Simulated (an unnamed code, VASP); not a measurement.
# BaIr3: results and run times by method

The system is a crystal of composition BaIr3. A run at the r²SCAN level (8 atoms, 7×7×7 k mesh) finished in 2.2 min in the unnamed code, on 1 thread of an Arm Neoverse V1, building on an earlier run.

Starting cell: 8 atoms, space group P6_3/mmc, edges of 6.907, 6.907 and 4.528 Å, angles of 90°, 90° and 120°, 23.39 Å³ per atom. Relaxation of cell and atoms, computed with VASP 6.6.1. Settings: plane waves to 600 eV with PAW (Ba_sv, Ir); a 6×6×8 k mesh; no spin polarisation; PBE. Result: relaxed volume 24.52 Å³/atom, no gap.

Another cell: 8 atoms, space group P6_3/mmc, edges of 6.117, 6.117 and 4.880 Å, angles of 90°, 90° and 120°, 19.77 Å³ per atom. Single point with forces, stress, bands on a path, DOS, Bader charges, populations and fields on a grid, run with the unnamed code. Settings: plane waves to 500 eV with PAW; a 7×7×7 k mesh; no spin polarisation; started from an earlier run. r²SCAN took 2.2 min on 1 thread of an Arm Neoverse V1. Result: no gap, pressure −8.1 GPa, largest force 1.491 eV/Å.

The forces show that the atoms are well away from equilibrium.

The r²SCAN run was launched with `dft run input.yaml --threads 1 --pin off --max-ram 2560MiB --backend cpu --events-out ev --progress --plain --runs-dir out`.

Each time is the wall time of a single run on a shared host, where other jobs can slow it. The unnamed code was a development build of December 2026, and later builds may differ in speed. Results belong to these settings; their convergence is not shown here.
